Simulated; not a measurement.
# C4H12MoS4: results and run times by method

C4H12MoS4 has 21 atoms, and is taken here with a charge of +1 and with spin multiplicity 4, which need not be its ground state. A run at the PBE0-D4/def2-TZVP level (384 basis functions) finished in 1.9 min, on 4 threads of an Arm Neoverse V1.

Neighbour distances: Mo–S 2.30 Å, C–S 1.84 Å, C–H 1.11 Å. Single points, computed with an electronic-structure code. Settings: def2-TZVP (384 functions); unrestricted; no search from other starts; core potential. Each one ran with 4 threads of an Arm Neoverse V1.

| Method | Energy (hartree) | Wall time | Notes |
| --- | --- | --- | --- |
| PBE-D4 | −1819.72125 | 30 s | started from an earlier run |
| r²SCAN-D4 | −1820.40426 | 2.4 min | started from an earlier run |
| PBE0-D4 | −1819.80298 | 1.9 min |  |

No ratio to PBE-D4 is drawn for r²SCAN-D4 or PBE0-D4, because of different settings or a start from an earlier run.

The PBE0-D4 run was launched with `dft run in.yaml --threads 4 --pin off --events-out ev --progress --plain --max-ram 6963MiB`.

Each time is the wall time of a single run on a shared host, where other jobs can slow it. The times of the program are those of a development build of December 2026. Results belong to these settings; their convergence is not shown here.
